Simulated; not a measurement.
# The cost of calculations on C11H13MoN

C11H13MoN has 26 atoms, and is taken here with a charge of +1 and with spin multiplicity 2. A run at the PBE0-D4/def2-SVP level (264 basis functions) took 24 s, on 6 threads of an Arm Neoverse V2. Every run below took under a minute.

Neighbour distances include: Mo–N 1.74 Å, Mo–C 2.28 to 2.58 Å, C–N 1.41 Å, C–C 1.40 to 1.45 Å. Single points, computed with an electronic-structure code. Settings: def2-SVP (264 functions); unrestricted; no search from other starts; core potential. Each one ran with 6 threads of an Arm Neoverse V2.
- PBE-D4 (started from an earlier run): 9.0 s; energy −548.84172 hartree
- r²SCAN-D4 (started from an earlier run): 21 s; energy −549.15678 hartree
- PBE0-D4: 24 s; energy −548.83487 hartree

No ratio to PBE-D4 is drawn for r²SCAN-D4 or PBE0-D4, because of different settings or a start from an earlier run.

The PBE0-D4 run was launched with `dft run in.yaml --threads 6 --pin off --events-out ev --progress --plain --max-ram 7833MiB`.

Each time is the wall time of a single run on a shared host, where other jobs can slow it. The times of the program are those of a development build of December 2026. Results belong to these settings; their convergence is not shown here.
